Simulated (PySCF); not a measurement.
# C6H15ClSeSi at 2 levels of theory: results, times and hardware

C6H15ClSeSi (SMILES CCCC[Se][Si](C)(C)Cl) has 24 atoms, and is taken here as neutral and with spin multiplicity 1. A run at the B3LYP/def2-SVP level (227 basis functions) needed 29 s in PySCF, on 1 thread of an Arm Neoverse V1. Every run below took under a minute.

Neighbour distances include: Si–Se 2.31 Å, C–Se 1.98 Å, Si–Cl 2.04 Å, Si–C 1.90 to 1.91 Å. NMR calculation, computed with PySCF 2.14.0 (with in-house routines). Settings: 6-31G* (182 functions); density fitting. B97-2 took 43 s on 1 thread of an Arm Neoverse V1. Result: mean C shielding 173.8 ppm, mean H shielding 31.26 ppm, HOMO–LUMO gap 6.13 eV.

The geometry is the same as above. Single point, computed with PySCF 2.14.0 (with in-house routines). Settings: def2-SVP (227 functions); density fitting. B3LYP took 29 s on 1 thread of an Arm Neoverse V1. Result: energy −3388.39150 hartree, HOMO–LUMO gap 6.05 eV, dipole 0.91 D.

Each time is the wall time of a single run on a host shared with other jobs, which makes it rough. Results belong to these settings; their convergence is not shown here.
